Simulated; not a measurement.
# Timings for CH2AgF2: PBE, CCSD(T) and more

CH2AgF2 has 6 atoms, and is taken here with a charge of +1 and with spin multiplicity 1. A run at the CCSD(T)/def2-TZVPPD level (207 basis functions) needed 2.7 min, on 4 threads of an Arm Neoverse V1. Every run below took under five minutes.

Neighbour distances: Ag–F 2.50 Å, C–F 1.37 Å, C–H 1.09 Å. Single points, run with an electronic-structure code. Settings: core potential. Each one ran with 4 threads of an Arm Neoverse V1.

| Method | Basis | Energy (hartree) | Correlation energy (hartree) | HOMO–LUMO gap (eV) | Wall time | Notes |
| --- | --- | --- | --- | --- | --- | --- |
| PBE-D4 | def2-TZVPPD (207 functions) | −385.58280 | – | – | 1.8 s |  |
| revPBE-D4 | def2-TZVPPD (207 functions) | −385.80075 | – | – | 1.8 s |  |
| B97M-V | def2-TZVPPD (207 functions) | −385.73108 | – | – | 7.5 s |  |
| r²SCAN-D4 | def2-TZVPPD (207 functions) | −385.75501 | – | – | 3.4 s |  |
| B3LYP-D4 | def2-TZVPPD (207 functions) | −385.87423 | – | – | 2.6 s |  |
| HSE06-D4 | def2-TZVPPD (207 functions) | −385.56548 | – | – | 2.4 s |  |
| PBE0-D4 | def2-TZVPPD (207 functions) | −385.57654 | – | 6.62 | 2.3 s |  |
| B2PLYP | def2-TZVPPD (207 functions) | −385.59515 | – | – | 4.6 s | 3 frozen orbitals |
| MP2 | def2-QZVPPD (349 functions) | −385.35964 | −1.43217 | – | 11 s | 3 frozen orbitals |
| CCSD(T) | def2-TZVPPD (207 functions) | −385.23849 | −1.32194 | – | 2.7 min | 3 frozen orbitals |

On like hardware and at like settings, PBE0-D4/def2-TZVPPD took about 1.3 times as long as PBE-D4/def2-TZVPPD, B2PLYP/def2-TZVPPD about 2.6 times and CCSD(T)/def2-TZVPPD about 94 times. No ratio to PBE-D4/def2-TZVPPD is drawn for MP2/def2-QZVPPD, since the runs differ in settings.

The CCSD(T)/def2-TZVPPD run was launched with `dft run in.yaml --threads 4 --pin off --events-out ev --progress --plain --max-ram 9574MiB`.

Each time is the wall time of a single run on a shared host, where other jobs can slow it. The times of the program are those of a development build of December 2026. Unless noted, its times include a search for a lower state from other starts. The results hold for the settings shown, and need not be converged.
